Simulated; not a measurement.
# How long does PBE0 take for Si7F2?

Si7F2 has 9 atoms, and is taken here as neutral and with spin multiplicity 3, which need not be its ground state. A run at the PBE0-D4/def2-TZVP level (321 basis functions) took 50 s, on 4 threads of an AMD EPYC 7B13 (Zen 3). Every run below took under a minute.

Neighbour distances: Si–Si 2.32 to 2.59 Å, Si–F 1.64 Å. Single points, run with an electronic-structure code. Settings: def2-TZVP (321 functions); unrestricted; no search from other starts. Hardware for each run: 4 threads of an AMD EPYC 7B13 (Zen 3).

| Method | Energy (hartree) | Wall time | Notes |
| --- | --- | --- | --- |
| PBE-D4 | −2225.17353 | 13 s | started from an earlier run |
| r²SCAN-D4 | −2226.07908 | 59 s | started from an earlier run |
| PBE0-D4 | −2225.31845 | 50 s |  |

No ratio to PBE-D4 is drawn for r²SCAN-D4 or PBE0-D4, because of different settings or a start from an earlier run.

The PBE0-D4 run was launched with `dft run in.yaml --threads 4 --pin off --events-out ev --progress --plain --max-ram 4787MiB`.

Each time is the wall time of a single run on a shared host, where other jobs can slow it. The times of the program are those of a development build of December 2026. The results hold for the settings shown, and need not be converged.
